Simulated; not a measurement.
# The cost of calculations on GeH5

GeH5 has 6 atoms, and is taken here as neutral and with spin multiplicity 2. A geometry optimisation at the B3LYP/def2-SVP level (57 basis functions) needed 9.4 s, on 2 threads of an Intel Xeon Platinum 8259CL (Cascade Lake). Every run below took under a minute.

Neighbour distances at the start: Ge–H 1.55 Å, H–H 0.72 Å. No bond of normal length joins GeH3 and H2, which come within 2.76 Å. Geometry optimisation, computed with an electronic-structure code. Settings: def2-SVP (57 functions); unrestricted. B3LYP took 9.4 s on 2 threads of an Intel Xeon Platinum 8259CL (Cascade Lake). Result: energy −2079.70717 hartree, dipole 0.04 D.

Neighbour distances at the start: Ge–H 1.56 Å, H–H 0.72 Å. No bond of normal length joins GeH3 and H2, which come within 2.75 Å. Geometry optimisation, computed with an electronic-structure code. Settings: def2-SVP (57 functions); unrestricted. PBE took 14 s on 1 thread of an Arm Neoverse N1. Result: energy −2079.31798 hartree, dipole 0.12 D.

The B3LYP run was launched with `dft run input.yaml --threads 2 --pin off --max-ram 3072MiB --backend cpu --events-out ev --progress --plain --runs-dir out`.

Each time is the wall time of a single run on a shared host, where other jobs can slow it. The program was a development build of December 2026, and later builds may differ in speed. Unless noted, its times include a search for a lower state from other starts. The results hold for the settings shown, and need not be converged.
